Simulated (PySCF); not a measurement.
# What PBE and CCSD(T) cost for SnH2OF4

SnH2OF4 has 8 atoms, and is taken here as neutral and with spin multiplicity 1. A run at the CCSD(T)/def2-SVP level (106 basis functions) needed 73 s in PySCF, on 2 threads of an Intel Xeon 6975P-C (Granite Rapids).

Neighbour distances: Sn–F 1.88 to 1.90 Å, Sn–O 2.28 Å, O–H 0.97 Å. Single points, run with PySCF 2.14.0. Settings: density fitting; core potential. Each one ran with 2 threads of an Intel Xeon 6975P-C (Granite Rapids).

| Method | Basis | Energy (hartree) | Correlation energy (hartree) | HOMO–LUMO gap (eV) | Dipole (D) | Wall time | Notes |
| --- | --- | --- | --- | --- | --- | --- | --- |
| PBE-D4 | def2-TZVPP (233 functions) | −690.01104 | – | 5.58 | 4.97 | 13 s |  |
| SVWN5 | def2-TZVPP (233 functions) | −687.07290 | – | 5.45 | 5.04 | 9.6 s |  |
| r²SCAN-D4 | def2-TZVPP (233 functions) | −690.35290 | – | 6.36 | 5.07 | 20 s |  |
| B3LYP-D4 | def2-TZVPP (233 functions) | −690.54186 | – | 7.98 | 5.07 | 9.6 s |  |
| PBE0-D4 | def2-TZVPP (233 functions) | −690.00952 | – | 8.69 | 5.09 | 9.6 s |  |
| ωB97M-V | def2-TZVPP (233 functions) | −690.30163 | – | 13.33 | 5.09 | 54 s |  |
| B2PLYP | def2-TZVPP (233 functions) | −690.00252 | – | – | – | 11 s | 9 frozen orbitals |
| MP2 | def2-TZVPP (233 functions) | −689.06801 | −1.57807 | – | – | 3.6 s | 9 frozen orbitals |
| CCSD(T) | def2-SVP (106 functions) | −687.94523 | −1.09231 | – | – | 73 s | 9 frozen orbitals |

On like hardware and at like settings, ωB97M-V/def2-TZVPP took about 4.3 times as long as PBE-D4/def2-TZVPP, B2PLYP/def2-TZVPP about 0.86 times and MP2/def2-TZVPP about 0.29 times. A ratio under one can come from fewer iterations or a quieter host. No ratio to PBE-D4/def2-TZVPP is drawn for CCSD(T)/def2-SVP, since the runs differ in settings.

The CCSD(T)/def2-SVP run was launched with `python input.py`.

Each time is the wall time of a single run on a host shared with other jobs, which makes it rough. Results belong to these settings; their convergence is not shown here.
